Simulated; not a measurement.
HSO: results and run times by method

HSO has 3 atoms, and is taken here with a charge of +1 and with spin multiplicity 3, which need not be its ground state. A run at the CCSD(T)/def2-QZVPP level (157 basis functions) finished in 15 s, on 4 threads of an Arm Neoverse V1. Every run below took under a minute.

Neighbour distances: S–O 1.50 Å, S–H 1.37 Å. Single points, computed with an electronic-structure code. Settings: def2-QZVPP (157 functions); unrestricted.

Method   Energy (hartree)  Correlation energy (hartree)  Wall time  Hardware                    Notes
BLYP     −473.62985        –                             3.2 s      1 thread, Arm Neoverse V1
PBE      −473.38465        –                             2.6 s      1 thread, Arm Neoverse V1
B97M-V   −473.49283        –                             12 s       1 thread, Arm Neoverse V1
r²SCAN   −473.56529        –                             6.0 s      1 thread, Arm Neoverse V1
HF       −472.63014        –                             6.5 s      1 thread, Arm Neoverse V1
B3LYP    −473.64129        –                             4.4 s      1 thread, Arm Neoverse V1
PBE0     −473.40442        –                             3.8 s      1 thread, Arm Neoverse V1
ωB97M-V  −473.57447        –                             12 s       1 thread, Arm Neoverse V1
B2PLYP   −473.45526        –                             11 s       1 thread, Arm Neoverse V1   6 frozen orbitals
CCSD(T)  −473.04710        −0.41695                      15 s       4 threads, Arm Neoverse V1  6 frozen orbitals

No ratio to PBE is drawn for the higher levels, because of different hardware or searches for a lower state. The T1 diagnostic reaches 0.048, so coupled cluster is less dependable here than usual.

The CCSD(T) run was launched with:
    dft run in.yaml --threads 4 --pin off --events-out ev --progress --plain --max-ram 9574MiB

Times are wall-clock times, each measured once on a host shared with other jobs, which makes it rough. The times of the program are those of a development build of December 2026. Unless noted, its times include a search for a lower state from other starts. Results belong to these settings; their convergence is not shown here.
